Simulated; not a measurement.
# C2H5FO3: results and run times by method

C2H5FO3 (SMILES OC(O)(O)CF) has 11 atoms, and is taken here as neutral and with spin multiplicity 1. A run at the r²SCAN-D4/def2-SVP level (109 basis functions) needed 3.3 s, on 2 threads of an Intel Xeon at 2.5 GHz (Skylake/Cascade Lake). Every run below took under ten seconds.

Neighbour distances include: C–F 1.37 Å, C–O 1.38 to 1.39 Å, C–C 1.54 Å, O–H 0.97 Å. Single points, run with an electronic-structure code. Each one ran with 2 threads of an Intel Xeon at 2.5 GHz (Skylake/Cascade Lake).
- r²SCAN-D4 (def2-SVP, 109 functions; no search from other starts): 3.3 s; energy −404.22803 hartree
- HF (STO-3G, 35 functions): 0.48 s; energy −397.25983 hartree

No cost ratio is given, since the runs differ in settings.

The r²SCAN-D4/def2-SVP run was launched with `dft run input.yaml --threads 2 --pin off --max-ram 4350MiB --events-out events.jsonl --progress --plain --runs-dir runs`.

Each time is the wall time of a single run on a shared host, where other jobs can slow it. The program was a development build of December 2026, and later builds may differ in speed. Unless noted, its times include a search for a lower state from other starts. The results hold for the settings shown, and need not be converged.
